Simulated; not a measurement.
# The cost of calculations on CH9GaN2

CH9GaN2 has 13 atoms, and is taken here as neutral and with spin multiplicity 1. A run at the r²SCAN-D4/def2-SVP level (119 basis functions) took 5.4 s, on 2 threads of an AMD EPYC (Zen 3).

Neighbour distances include: Ga–N 2.21 to 2.22 Å, Ga–C 1.98 Å, C–N 1.52 Å, Ga–H 1.52 to 1.53 Å. Single points, computed with an electronic-structure code. Hardware for each run: 2 threads of an AMD EPYC (Zen 3).

| Method | Basis | Energy (hartree) | Wall time | Notes |
| --- | --- | --- | --- | --- |
| r²SCAN-D4 | def2-SVP (119 functions) | −2077.39882 | 5.4 s | no search from other starts |
| HF | STO-3G (42 functions) | −2050.98129 | 1.3 s |  |

No cost ratio is given, since the runs differ in settings.

The r²SCAN-D4/def2-SVP run was launched with `dft run input.yaml --threads 2 --pin off --max-ram 4350MiB --events-out events.jsonl --progress --plain --runs-dir runs`.

Times are wall-clock times, each measured once on a host shared with other jobs, which makes it rough. The times of the program are those of a development build of December 2026. Unless noted, its times include a search for a lower state from other starts. Results belong to these settings; their convergence is not shown here.
